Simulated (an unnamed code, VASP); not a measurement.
# How long does HSE06 take for CuI?

The system is a crystal of composition CuI. A run at the HSE06 level (2 atoms, 6×6×6 k mesh) took 57 min in VASP, with 1 MPI rank on an Intel Xeon Platinum 8259CL (Cascade Lake).

Cell: 2 atoms, space group Pm-3m, edges of 3.661 Å, angles of 90°, 24.54 Å³ per atom. Single points, run with VASP 6.6.1. Settings: plane waves to 520 eV with PAW (Cu, I); a 6×6×6 k mesh; no spin polarisation. Hardware for each run: 1 MPI rank on an Intel Xeon Platinum 8259CL (Cascade Lake).
- PBE: 21 s; no gap, pressure −0.8 GPa
- r²SCAN: 49 s; no gap, pressure 0.0 GPa
- HSE06: 57 min; gap 0.53 eV, pressure 1.0 GPa

No ratio to PBE is drawn for r²SCAN or HSE06, because of possibly different loads on the hosts. HSE06 gives a gap of 0.53 eV where PBE gives none. The times of r²SCAN and HSE06 include a first step with PBE, which took 9.2 s and 11 s.

Starting cell: 2 atoms, space group Pm-3m, edges of 3.556 Å, angles of 90°, 22.47 Å³ per atom. Relaxation of cell and atoms, computed with the unnamed code. Further output: fields on a grid. Settings: plane waves to 500 eV with PAW; a 6×6×6 k mesh; no spin polarisation. r²SCAN+rVV10 result: relaxed volume 23.74 Å³/atom, no gap.

Starting cell: 2 atoms, space group Pm-3m, edges of 3.661 Å, angles of 90°, 24.54 Å³ per atom. Relaxation of cell and atoms, run with VASP 6.6.1. Settings: plane waves to 600 eV with PAW (Cu, I); a 4×4×4 k mesh; no spin polarisation. HSE06 took 17 min with 1 MPI rank on an Intel Xeon Platinum 8488C (Sapphire Rapids). Result: relaxed volume 25.68 Å³/atom, gap 0.68 eV.

The time of HSE06 includes a first step with PBE, which took 9.1 s.

Each step of the HSE06 (single point) run was launched with `mpirun -np 1 vasp_std > vasp.out`.

Each time is the wall time of a single run on a shared host, where other jobs can slow it. The unnamed code was a development build of December 2026. Gaps are read on the k mesh, which can miss the band edges. The results hold for the settings shown, and need not be converged.
